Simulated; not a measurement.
# CH6F2Si at 11 levels of theory: results, times and hardware

CH6F2Si (SMILES CF.F[SiH3]) has 10 atoms, and is taken here as neutral and with spin multiplicity 1. A run at the CCSD(T)/def2-TZVPPD level (267 basis functions) needed 40 s, on 4 threads of an AMD EPYC 9R45 (Zen 5). Every run below took under a minute.

Neighbour distances: Si–F 1.60 Å, C–F 1.38 Å, Si–H 1.48 Å, C–H 1.09 Å. No bond of normal length joins SiH3F and CH3F, which come within 2.53 Å. Single points, run with an electronic-structure code. Hardware for each run: 4 threads of an AMD EPYC 9R45 (Zen 5).

| Method | Basis | Energy (hartree) | Correlation energy (hartree) | HOMO–LUMO gap (eV) | Wall time | Notes |
| --- | --- | --- | --- | --- | --- | --- |
| BLYP-D4 | def2-TZVPPD (267 functions) | −531.01318 | – | – | 0.80 s |  |
| PBE-D4 | def2-TZVPPD (267 functions) | −530.64358 | – | – | 0.65 s |  |
| B97M-V | def2-TZVPPD (267 functions) | −530.90011 | – | – | 2.4 s |  |
| r²SCAN-D4 | def2-TZVPPD (267 functions) | −530.91095 | – | – | 1.1 s |  |
| HF | STO-3G (30 functions) | −522.55535 | – | – | 0.05 s |  |
| HSE06-D4 | def2-TZVPPD (267 functions) | −530.66440 | – | – | 1.0 s |  |
| PBE0-D4 | def2-TZVPPD (267 functions) | −530.68236 | – | 9.29 | 1.0 s |  |
| ωB97M-V | def2-TZVPPD (267 functions) | −530.94136 | – | – | 2.4 s |  |
| B2PLYP | def2-TZVPPD (267 functions) | −530.78543 | – | – | 1.8 s | 8 frozen orbitals |
| MP2 | def2-QZVPPD (469 functions) | −530.24609 | −0.88923 | – | 6.0 s | 8 frozen orbitals |
| CCSD(T) | def2-TZVPPD (267 functions) | −530.22290 | −0.88586 | – | 40 s | 8 frozen orbitals |

With matching settings and hardware, ωB97M-V/def2-TZVPPD took about as long as B97M-V/def2-TZVPPD, B2PLYP/def2-TZVPPD about 0.77 times as long and CCSD(T)/def2-TZVPPD about 17 times as long. A ratio under one can come from fewer iterations or a quieter host. No ratio to B97M-V/def2-TZVPPD is drawn for MP2/def2-QZVPPD, since the runs differ in settings.

The CCSD(T)/def2-TZVPPD run was launched with `dft run in.yaml --threads 4 --pin off --events-out ev --progress --plain --max-ram 9574MiB`.

Each time is the wall time of a single run on a shared host, where other jobs can slow it. The program was a development build of December 2026, and later builds may differ in speed. Unless noted, its times include a search for a lower state from other starts. Results belong to these settings; their convergence is not shown here.
